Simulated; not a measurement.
# C4H6OSi: results and run times by method

C4H6OSi (SMILES C=C1C=C([SiH3])O1) has 12 atoms, and is taken here as neutral and with spin multiplicity 1. A run at the CCSD(T)/def2-TZVPP level (281 basis functions) finished in 5.6 min, on 4 threads of an Arm Neoverse V1. Every run below took under ten minutes.

Neighbour distances include: Si–C 1.86 Å, C–O 1.41 to 1.42 Å, C–C 1.32 to 1.46 Å, Si–H 1.48 Å. Single points, computed with an electronic-structure code. Each one ran with 4 threads of an Arm Neoverse V1.

| Method | Basis | Energy (hartree) | Correlation energy (hartree) | HOMO–LUMO gap (eV) | Dipole (D) | Wall time | Notes |
| --- | --- | --- | --- | --- | --- | --- | --- |
| PBE-D4 | def2-TZVPP (281 functions) | −520.32858 | – | 3.48 | 1.14 | 3.4 s | also forces |
| r²SCAN-D4 | def2-TZVPP (281 functions) | −520.59551 | – | 3.82 | 1.21 | 7.0 s | also forces |
| B3LYP-D4 | def2-TZVPP (281 functions) | −520.79289 | – | 5.15 | 1.30 | 7.0 s | also forces |
| PBE0-D4 | def2-TZVPP (281 functions) | −520.36550 | – | 5.56 | – | 3.9 s |  |
| ωB97X-V | def2-TZVPP (281 functions) | −520.63273 | – | 9.95 | – | 10 s |  |
| B2PLYP | def2-TZVPP (281 functions) | −520.44020 | – | – | – | 8.5 s | 10 frozen orbitals |
| MP2 | def2-QZVPP (535 functions) | −519.82699 | −1.04951 | – | – | 41 s | 10 frozen orbitals |
| CCSD(T) | def2-TZVPP (281 functions) | −519.82884 | −1.07034 | – | – | 5.6 min | 10 frozen orbitals |

With matching settings and hardware, r²SCAN-D4/def2-TZVPP took about 2.1 times as long as PBE-D4/def2-TZVPP, and B3LYP-D4/def2-TZVPP about 2.1 times. No ratio to PBE-D4/def2-TZVPP is drawn for the other higher levels, since the runs differ in settings.

The CCSD(T)/def2-TZVPP run was launched with `dft run in.yaml --threads 4 --pin off --events-out ev --progress --plain --max-ram 10444MiB`.

Times are wall-clock times, each measured once on a host shared with other jobs, which makes it rough. The program was a development build of December 2026, and later builds may differ in speed. Unless noted, its times include a search for a lower state from other starts. The results hold for the settings shown, and need not be converged.
